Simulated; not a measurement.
# Ge12N: results and run times by method

Ge12N has 13 atoms, and is taken here as neutral and with spin multiplicity 2. A run at the RPA@PBE/def2-SVP level (398 basis functions) finished in 22 s, on one NVIDIA H100 GPU and 2 threads of an AMD EPYC 7R13 (Zen 3), building on an earlier run. Every run below took under five minutes.

Neighbour distances: Ge–Ge 2.45 to 2.97 Å, Ge–N 1.95 to 2.02 Å. Single points, computed with an electronic-structure code. Settings: unrestricted; no search from other starts.

| Method | Basis | Energy (hartree) | Correlation energy (hartree) | Wall time | Hardware | Notes |
| --- | --- | --- | --- | --- | --- | --- |
| PBE-D4 | def2-SVP (398 functions) | −24972.20349 | – | 12 s | 1 × NVIDIA H100 + 2 threads, AMD EPYC 7R13 (Zen 3) | started from an earlier run |
| r²SCAN-D4 | def2-TZVP (607 functions) | −24978.99062 | – | 15 s | 1 × NVIDIA H100 + 2 threads, AMD EPYC 7R13 (Zen 3) | density fitting; started from an earlier run |
| HF | STO-3G (221 functions) | −24674.77308 | – | 2.2 min | 2 threads, AMD EPYC 7R13 (Zen 3) |  |
| PBE0-D4 | def2-SVP (398 functions) | −24972.76716 | – | 14 s | 1 × NVIDIA H100 + 2 threads, AMD EPYC 7R13 (Zen 3) | started from an earlier run |
| MP2 | def2-SVP (398 functions) | −24958.64209 | −2.95980 | 26 s | 1 × NVIDIA H100 + 2 threads, AMD EPYC 7R13 (Zen 3) | 109 frozen orbitals; started from an earlier run |
| RPA@PBE | def2-SVP (398 functions) | −24959.44489 | −4.00443 | 22 s | 1 × NVIDIA H100 + 2 threads, AMD EPYC 7R13 (Zen 3) | 109 frozen orbitals; started from an earlier run |

No ratio to PBE-D4/def2-SVP is drawn for the higher levels, because of different settings or a start from an earlier run. ⟨S²⟩ of the unrestricted determinant reaches 0.92, against 0.75 for a pure spin state.

The RPA@PBE/def2-SVP run was launched with `dft run in.yaml --threads 2 --pin off --events-out ev --progress --plain --max-ram 32768MiB --backend cuda --devices 0, --max-vram 18GiB`.

Times are wall-clock times, each measured once on a host shared with other jobs, which makes it rough. Other jobs may have used the GPU too. The times of the program are those of a development build of December 2026. Results belong to these settings; their convergence is not shown here.
